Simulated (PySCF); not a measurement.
# C5H7N2: results and run times by method

C5H7N2 (SMILES [NH2+]=c1cccc[nH]1) has 14 atoms, and is taken here with a charge of +1 and with spin multiplicity 1. A run at the HSE06/def2-TZVP level (259 basis functions) took 32 s in PySCF, on 1 thread of an Arm Neoverse V2. Every run below took under a minute.

Neighbour distances: C–N 1.33 to 1.36 Å, C–C 1.37 to 1.41 Å, N–H 1.01 to 1.02 Å, C–H 1.09 Å. Single points, run with PySCF 2.14.0 (with in-house routines). Settings: def2-TZVP (259 functions); density fitting. Each one ran with 1 thread of an Arm Neoverse V2.
- LDA: 25 s; energy −301.48388 hartree, HOMO–LUMO gap 3.52 eV
- r²SCAN-D3(BJ): 41 s; energy −303.97388 hartree, HOMO–LUMO gap 3.86 eV
- HSE06: 32 s; energy −303.81212 hartree, HOMO–LUMO gap 4.66 eV
- PBE0-D3(BJ): 13 s; energy −303.79666 hartree, HOMO–LUMO gap 5.44 eV

No ratio to LDA is drawn for r²SCAN-D3(BJ), HSE06 or PBE0-D3(BJ), because of different settings or possibly different loads on the hosts.

Each time is the wall time of a single run on a host shared with other jobs, which makes it rough. The results hold for the settings shown, and need not be converged.
